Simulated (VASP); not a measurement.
V2NiC: results and run times by method

The system is a periodic cell of composition V2NiC. A run at the r²SCAN level (4 atoms, 3×3×1 k mesh) needed 55 s in VASP, with 1 MPI rank on an AMD EPYC 7R13 (Zen 3). Every run below took under a minute.

Cell: 4 atoms, space group P1, edges of 3.489, 3.467 and 5.655 Å, angles of 89.3°, 89.8° and 121.6°, 14.57 Å³ per atom. Single points with forces and stress, run with VASP 6.6.1. Settings: a 3×3×1 k mesh; no spin polarisation. Each run used 1 MPI rank on an AMD EPYC 7R13 (Zen 3).

Method  Basis                      Gap (eV)  Pressure (GPa)  Largest force (eV/Å)  Wall time  Notes
PBE     PAW (C, Ni, V_sv), 600 eV  none      1.0             3.433                 15 s
r²SCAN  PAW (C, Ni, V_sv), 660 eV  0.05      −2.5            3.215                 55 s       also fields on a grid

No cost ratio is given, since the runs differ in settings. The forces show that the atoms are well away from equilibrium. The time of r²SCAN includes a first step with PBE, which took 14 s.

Each step of the r²SCAN run was launched with:
    mpirun -np 1 vasp_std > vasp.out

Each time is the wall time of a single run on a host shared with other jobs, which makes it rough. Gaps are read on the k mesh, which can miss the band edges. The 3×3×1 mesh is coarse, and a denser one would cost more. The results hold for the settings shown, and need not be converged.
